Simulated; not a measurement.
# Timings for Cr3RhB: PBE and r²SCAN

The system is a crystal of composition Cr3RhB. A run at the r²SCAN level (5 atoms, 10×10×10 k mesh) finished in 19 s, on 1 thread of an Arm Neoverse V1. Every run below took under five minutes.

Cell: 5 atoms, space group Pm-3m, edges of 3.877 Å, angles of 90°, 11.65 Å³ per atom. Single points with forces and stress, computed with an electronic-structure code. Settings: a 10×10×10 k mesh. Each run used 1 thread of an Arm Neoverse V1.
- PBE (plane waves to 420 eV with PAW; spin-polarised; also populations): 85 s; no gap, pressure 2.6 GPa, net moment 0.37 μB
- r²SCAN (plane waves to 500 eV with PAW; no spin polarisation): 19 s; no gap, pressure −5.2 GPa

No cost ratio is given, since the runs differ in settings.

The r²SCAN run was launched with `dft run input.yaml --threads 1 --pin off --max-ram 2560MiB --backend cpu --events-out ev --progress --plain --runs-dir out`.

Each time is the wall time of a single run on a host shared with other jobs, which makes it rough. The program was a development build of December 2026, and later builds may differ in speed. The results hold for the settings shown, and need not be converged.
